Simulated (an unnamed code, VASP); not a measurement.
# CdPbF6 at 2 levels of theory: results, times and hardware

The system is a crystal of composition CdPbF6. A relaxation of cell and atoms at the r²SCAN+rVV10 level (8 atoms, 6×6×4 k mesh) finished in 36 min in VASP, with 1 MPI rank on an AMD EPYC (Zen 5).

Starting cell: 8 atoms, space group P4/mmm, edges of 3.491, 3.491 and 7.177 Å, angles of 90°, 10.93 Å³ per atom. Relaxation of cell and atoms, run with VASP 6.6.1. Settings: plane waves to 660 eV with PAW (Cd, F, Pb_d); a 6×6×4 k mesh; no spin polarisation. r²SCAN+rVV10 took 36 min with 1 MPI rank on an AMD EPYC (Zen 5). Result: relaxed volume 10.71 Å³/atom, no gap.

The time of r²SCAN+rVV10 includes a first relaxation with PBE, which took 6.6 min.

Starting cell: 8 atoms, space group P1, edges of 3.478, 3.532 and 7.154 Å, angles of 89.7°, 89.2° and 90.1°, 10.98 Å³ per atom. Relaxation of cell and atoms, computed with the unnamed code. Settings: plane waves to 420 eV with PAW; a 6×6×4 k mesh; no spin polarisation; PBEsol. Result: relaxed volume 11.87 Å³/atom, gap 0.32 eV.

Each step of the r²SCAN+rVV10 run was launched with `mpirun -np 1 vasp_std > vasp.out`.

Times are wall-clock times, each measured once on a shared host, where other jobs can slow it. Gaps are read on the k mesh, which can miss the band edges. Results belong to these settings; their convergence is not shown here.
